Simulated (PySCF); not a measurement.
# The cost of calculations on C3H8O2Si

C3H8O2Si (SMILES O=C(O)CC[SiH3]) has 14 atoms, and is taken here as neutral and with spin multiplicity 1. An NMR calculation at the PBE0/pcSseg-1 level (149 basis functions) needed 16 s in PySCF, on 1 thread of an Arm Neoverse V1.

Neighbour distances include: Si–C 1.91 Å, C–O 1.20 to 1.34 Å, C–C 1.50 to 1.52 Å, Si–H 1.46 to 1.47 Å. NMR calculations, run with PySCF 2.14.0 (with in-house routines). Settings: pcSseg-1 (149 functions); density fitting.
- BLYP (also field gradients and fields on a grid): 84 s on 1 thread of an AMD EPYC; mean C shielding 103.3 ppm, mean H shielding 28.62 ppm, HOMO–LUMO gap 5.47 eV
- OLYP: 67 s on 1 thread of an AMD EPYC; mean C shielding 111.8 ppm, mean H shielding 28.56 ppm, HOMO–LUMO gap 5.53 eV
- PBE0 (also field gradients): 16 s on 1 thread of an Arm Neoverse V1; mean C shielding 113.1 ppm, mean H shielding 28.53 ppm, HOMO–LUMO gap 8.12 eV

No ratio to BLYP is drawn for PBE0, since the runs differ in hardware and settings.

Each time is the wall time of a single run on a host shared with other jobs, which makes it rough. Results belong to these settings; their convergence is not shown here.
